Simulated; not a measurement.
# How long does HSE06 take for Ti24O48?

The system is a slab of composition Ti24O48. A run at the HSE06-D3(BJ) level (72 atoms, 3×2×1 k mesh) finished in 45 s, on one NVIDIA H100 GPU and 4 threads of an AMD EPYC 7R13 (Zen 3).

Cell: 72 atoms, edges of 6.497, 8.877 and 27.775 Å, angles of 90°. Single points, run with an electronic-structure code. Settings: a 3×2×1 k mesh; no spin polarisation. Hardware for each run: one NVIDIA H100 GPU and 4 threads of an AMD EPYC 7R13 (Zen 3).

| Method | Basis | Gap (eV) | Largest force (eV/Å) | Wall time | Notes |
| --- | --- | --- | --- | --- | --- |
| PBE | PAW, 420 eV | 1.63 | 3.764 | 3.5 s | also forces |
| r²SCAN | PAW, 500 eV | 1.90 | 3.963 | 6.2 s | also forces |
| HSE06-D3(BJ) | PAW, 420 eV | 2.96 | – | 45 s |  |

No ratio to PBE is drawn for r²SCAN or HSE06-D3(BJ), since the runs differ in settings. From PBE to HSE06-D3(BJ) the gap goes from 1.63 to 2.96 eV. The forces show that the atoms are well away from equilibrium.

Times are wall-clock times, each measured once on a host shared with other jobs, which makes it rough. Other jobs may have used the GPU too. The program was a development build of December 2026, and later builds may differ in speed. Gaps lie between the cell's highest filled and lowest empty level on the k mesh. The results hold for the settings shown, and need not be converged.
